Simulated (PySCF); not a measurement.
Timings for C2H5ClGeO2: ωB97X-D and PBE0

C2H5ClGeO2 (SMILES O=[C](O)[GeH2][CH2]Cl) has 11 atoms, and is taken here as neutral and with spin multiplicity 1. An NMR calculation at the PBE0/pcSseg-1 level (158 basis functions) finished in 19 s in PySCF, on 1 thread of an Arm Neoverse V2.

Neighbour distances include: Ge–C 1.96 to 1.99 Å, C–Cl 1.79 Å, C–O 1.20 to 1.34 Å, Ge–H 1.53 to 1.54 Å. NMR calculations, run with PySCF 2.14.0 (with in-house routines). Settings: density fitting. Each one ran with 1 thread of an Arm Neoverse V2.

Method   Basis                     Mean C shielding (ppm)  Mean H shielding (ppm)  HOMO–LUMO gap (eV)  Wall time  Notes
PBE0     pcSseg-1 (158 functions)  77.5                    26.89                   7.31                19 s       also field gradients and fields on a grid
ωB97X-D  pcSseg-2 (320 functions)  73.6                    27.01                   10.91               60 s

No cost ratio is given, since the runs differ in settings.

Each time is the wall time of a single run on a shared host, where other jobs can slow it. The results hold for the settings shown, and need not be converged.
